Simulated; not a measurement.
How long does CCSD(T) take for CH5NSn?

CH5NSn (SMILES [CH3][Sn][NH2]) has 8 atoms, and is taken here as neutral and with spin multiplicity 1. A run at the CCSD(T)/def2-SVPD level (112 basis functions) took 65 s, on 1 thread of an Arm Neoverse V1.

Neighbour distances: Sn–N 2.01 Å, Sn–C 2.19 Å, N–H 1.01 Å, C–H 1.09 Å. Single points, computed with an electronic-structure code. Settings: def2-SVPD (112 functions); core potential. Hardware for each run: 1 thread of an Arm Neoverse V1.

Method   Energy (hartree)  Correlation energy (hartree)  HOMO–LUMO gap (eV)  Wall time  Notes
BLYP     −310.00900        –                             2.74                11 s
PBE      −309.97680        –                             2.80                10 s
r²SCAN   −310.12296        –                             3.12                17 s
HF       −308.50928        –                             9.32                5.7 s
B3LYP    −310.18341        –                             4.09                12 s
BHLYP    −309.97013        –                             6.09                14 s
PBE0     −309.99400        –                             4.49                12 s
MP2      −308.95833        −0.44905                      –                   6.9 s      6 frozen orbitals
CCSD(T)  −309.01088        −0.50160                      –                   65 s       6 frozen orbitals

At the same numerical settings on the same kind of machine, r²SCAN took about 1.7 times as long as PBE, PBE0 about 1.1 times and MP2 about 0.68 times. A ratio under one can come from fewer iterations or a quieter host. No ratio to PBE is drawn for CCSD(T), since the runs differ in settings. MP2 gives 90 % of the correlation energy of CCSD(T).

The CCSD(T) run was launched with:
    dft run input.yaml --threads 1 --pin off --max-ram 2610MiB --events-out events.jsonl --progress --plain --runs-dir runs

Times are wall-clock times, each measured once on a host shared with other jobs, which makes it rough. The program was a development build of December 2026, and later builds may differ in speed. Unless noted, its times include a search for a lower state from other starts. Results belong to these settings; their convergence is not shown here.
